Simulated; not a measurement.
# How long does r²SCAN take for C3H10ClNSi2?

C3H10ClNSi2 (SMILES Cl[SiH2][SiH2]NC1CC1) has 17 atoms, and is taken here as neutral and with spin multiplicity 1. A run at the r²SCAN-D4/def2-SVP level (160 basis functions) finished in 2.9 s, on 4 threads of an Arm Neoverse V1.

Neighbour distances include: Si–Cl 2.03 Å, Si–Si 2.30 Å, Si–N 1.72 Å, C–N 1.42 Å. Single points, computed with an electronic-structure code. Each one ran with 4 threads of an Arm Neoverse V1.

| Method | Basis | Energy (hartree) | Wall time | Notes |
| --- | --- | --- | --- | --- |
| r²SCAN-D4 | def2-SVP (160 functions) | −1213.65367 | 2.9 s | no search from other starts |
| HF | STO-3G (57 functions) | −1197.61793 | 0.26 s |  |

No ratio is drawn from the two times, since the runs differ in settings.

The r²SCAN-D4/def2-SVP run was launched with `dft run input.yaml --threads 4 --pin off --max-ram 7830MiB --events-out events.jsonl --progress --plain --runs-dir runs`.

Each time is the wall time of a single run on a host shared with other jobs, which makes it rough. The program was a development build of December 2026, and later builds may differ in speed. Unless noted, its times include a search for a lower state from other starts. Results belong to these settings; their convergence is not shown here.
